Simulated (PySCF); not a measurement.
# YbH2O at 4 levels of theory: results, times and hardware

YbH2O has 4 atoms, and is taken here with a charge of +3 and with spin multiplicity 1. A run at the PBE0 level (57 basis functions) took 1.3 s in PySCF, on 2 threads of an Arm Neoverse V1, building on an earlier run. Every run below took under ten seconds.

Neighbour distances: Yb–O 2.13 Å, O–H 1.01 Å. Single points with forces, run with PySCF 2.14.0. Settings: Yb lcecp-1-SVP with ECP59, O def2-SVP, H def2-SVP (57 functions); density fitting; 13 f electrons in the core, outside the multiplicity; started from an earlier run. Each one ran with 2 threads of an Arm Neoverse V1.

| Method | Energy (hartree) | HOMO–LUMO gap (eV) | Wall time |
| --- | --- | --- | --- |
| BLYP | −114.35729 | 4.80 | 1.6 s |
| HF | −113.68796 | 15.25 | 0.70 s |
| PBE0 | −114.31324 | 7.71 | 1.3 s |
| ωB97X | −114.39393 | 12.84 | 1.8 s |

No ratio to BLYP is drawn for PBE0 or ωB97X, because of a start from an earlier run.

The PBE0 run was launched with `OMP_NUM_THREADS=2 python run.py`.

Each time is the wall time of a single run on a shared host, where other jobs can slow it. Results belong to these settings; their convergence is not shown here.
